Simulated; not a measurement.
# Timings for CHBrSi: PBE, B3LYP and more

CHBrSi has 4 atoms, and is taken here as neutral and with spin multiplicity 1. A run at the B3LYP-D4/def2-TZVPP level (135 basis functions) took 8.0 s, on 2 threads of an Intel Xeon Platinum 8259CL (Cascade Lake). Every run below took under a minute.

Neighbour distances: Si–Br 2.29 Å, C–Br 1.81 Å, Br–H 1.64 Å. Single points, computed with an electronic-structure code. Settings: def2-TZVPP (135 functions). Each run used 2 threads of an Intel Xeon Platinum 8259CL (Cascade Lake).
- PBE-D4: 7.5 s; energy −2901.40961 hartree
- r²SCAN-D4: 18 s; energy −2901.89901 hartree
- B3LYP-D4: 8.0 s; energy −2902.01170 hartree
- PBE0-D4: 5.5 s; energy −2901.48472 hartree, HOMO–LUMO gap 1.70 eV
- ωB97M-V: 41 s; energy −2901.74908 hartree

On like hardware and at like settings, r²SCAN-D4 took about 2.3 times as long as PBE-D4, and ωB97M-V about 5.4 times.

The B3LYP-D4 run was launched with `dft run in.yaml --threads 2 --pin off --events-out ev --progress --plain --max-ram 4352MiB`.

Each time is the wall time of a single run on a shared host, where other jobs can slow it. The times of the program are those of a development build of December 2026. Unless noted, its times include a search for a lower state from other starts. Results belong to these settings; their convergence is not shown here.
